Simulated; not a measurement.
# What PBE and PBE0 cost for In4As4

In4As4 has 8 atoms, and is taken here with a charge of −1 and with spin multiplicity 2. A run at the PBE0-D4/def2-SVP level (232 basis functions) needed 77 s, on 4 threads of an Arm Neoverse N1, building on an earlier run. Every run below took under five minutes.

Neighbour distances: In–In 3.36 to 3.48 Å, In–As 2.55 to 3.16 Å, As–As 2.37 Å. Single points, run with an electronic-structure code. Settings: def2-SVP (232 functions); unrestricted; no search from other starts; core potential; started from an earlier run. Each one ran with 4 threads of an Arm Neoverse N1.

| Method | Energy (hartree) | Wall time | Notes |
| --- | --- | --- | --- |
| PBE-D4 | −9701.96840 | 28 s | also forces |
| r²SCAN-D4 | −9703.53410 | 61 s |  |
| PBE0-D4 | −9702.19191 | 77 s |  |

No ratio to PBE-D4 is drawn for r²SCAN-D4 or PBE0-D4, since the runs differ in settings.

The PBE0-D4 run was launched with `dft run in.yaml --threads 4 --pin off --events-out ev --progress --plain --max-ram 6963MiB`.

Times are wall-clock times, each measured once on a shared host, where other jobs can slow it. The times of the program are those of a development build of December 2026. Results belong to these settings; their convergence is not shown here.
